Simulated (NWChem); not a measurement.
How long does PBE0 take for SiNH4Se?

SiNH4Se (SMILES N[SiH2][Se]) has 7 atoms, and is taken here as neutral and with spin multiplicity 2. A run at the PBE0/def2-SVP level (84 basis functions) finished in 52 s in NWChem, on 1 thread of an Intel Xeon Platinum 8252C (Skylake/Cascade Lake). Every run below took under five minutes.

Neighbour distances: Si–Se 2.30 Å, Si–N 1.72 Å, Si–H 1.45 Å, N–H 1.01 Å. Single points with forces, computed with NWChem 7.3.0. Settings: unrestricted.

Method  Basis                    Energy (hartree)  Dipole (D)  Wall time  Hardware                                                    Notes
HF      def2-SVP (84 functions)  −2745.16456       1.55        56 s       1 thread, Intel Xeon Platinum 8252C (Skylake/Cascade Lake)
B3LYP   6-31G* (77 functions)    −2747.96385       1.72        70 s       1 thread, Intel Xeon Platinum 8259CL (Cascade Lake)         Cartesian functions
PBE0    def2-SVP (84 functions)  −2747.32044       1.62        52 s       1 thread, Intel Xeon Platinum 8252C (Skylake/Cascade Lake)

No ratio to HF/def2-SVP is drawn for B3LYP/6-31G* or PBE0/def2-SVP, since the runs differ in hardware or settings.

The PBE0/def2-SVP run was launched with:
    nwchem sp.nw > sp.out

Each time is the wall time of a single run on a shared host, where other jobs can slow it. The results hold for the settings shown, and need not be converged.
